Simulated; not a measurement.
The cost of calculations on VTe4

VTe4 has 5 atoms, and is taken here as neutral and with spin multiplicity 2. A run at the RPA@PBE/def2-TZVP level (245 basis functions) took 21 s, on 4 threads of an Arm Neoverse V2, building on an earlier run. Every run below took under a minute.

Neighbour distances: Te–Te 2.75 Å, V–Te 2.60 to 2.61 Å. Single points, computed with an electronic-structure code. Settings: def2-TZVP (245 functions); unrestricted; no search from other starts; core potential; started from an earlier run. Each one ran with 4 threads of an Arm Neoverse V2.

Method      Energy (hartree)  Correlation energy (hartree)  Dipole (D)  Wall time  Notes
PBE-D4      −2016.06147       –                             0.03        8.0 s      also forces
r²SCAN-D4   −2016.68243       –                             –           19 s
HF          −2011.06622       –                             –           44 s
BHLYP-D4    −2015.99736       –                             –           31 s
PBE0-D4     −2016.11301       –                             –           22 s
r²SCAN0-D4  −2016.52004       –                             –           42 s
MP2         −2013.21044       −2.14422                      –           47 s       21 frozen orbitals
RPA@PBE     −2013.80964       −2.96697                      –           21 s       21 frozen orbitals

No ratio to PBE-D4 is drawn for the higher levels, since the runs differ in settings. ⟨S²⟩ of the unrestricted determinant reaches 2.81, against 0.75 for a pure spin state.

The RPA@PBE run was launched with:
    dft run in.yaml --threads 4 --pin off --events-out ev --progress --plain --max-ram 4787MiB

Each time is the wall time of a single run on a host shared with other jobs, which makes it rough. The times of the program are those of a development build of December 2026. Results belong to these settings; their convergence is not shown here.
